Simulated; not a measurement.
# How long does HSE06 take for HfSn23O48?

The system is a supercell of composition HfSn23O48. A relaxation of the atoms at the HSE06 level (72 atoms, 1×1×1 shifted k mesh) finished in 26 s, on one NVIDIA GB200 GPU and 8 threads of an Arm Neoverse V2.

Starting cell: 72 atoms, edges of 9.538, 9.538 and 9.636 Å, angles of 90°, 12.18 Å³ per atom. Relaxation of the atoms, run with an electronic-structure code. Further output: populations and analysis of states. Settings: plane waves to 420 eV with PAW; a 1×1×1 shifted k mesh; no spin polarisation; symmetry off. HSE06 took 26 s on one NVIDIA GB200 GPU and 8 threads of an Arm Neoverse V2. Result: gap 4.13 eV.

Starting cell: 72 atoms, edges of 9.538, 9.538 and 9.636 Å, angles of 90°, 12.18 Å³ per atom. Its atoms' positions may differ from those above. Relaxation of the atoms, run with an electronic-structure code. Further output: populations. Settings: plane waves to 420 eV with PAW; a 1×1×1 shifted k mesh; no spin polarisation; symmetry off. PBEsol took 3.7 s on one NVIDIA GB200 GPU and 8 threads of an Arm Neoverse V2. Result: gap 2.33 eV.

The HSE06 run was launched with `dft run in.yaml --threads 8 --pin off --max-ram 118750MiB --runs-dir r --events-out ev --progress --plain --backend cuda --devices 0, --max-vram 170GiB`.

Each time is the wall time of a single run on a host shared with other jobs, which makes it rough. Other jobs may have used the GPU too. The times of the program are those of a development build of December 2026. Gaps lie between the cell's highest filled and lowest empty level on the k mesh. The results hold for the settings shown, and need not be converged.
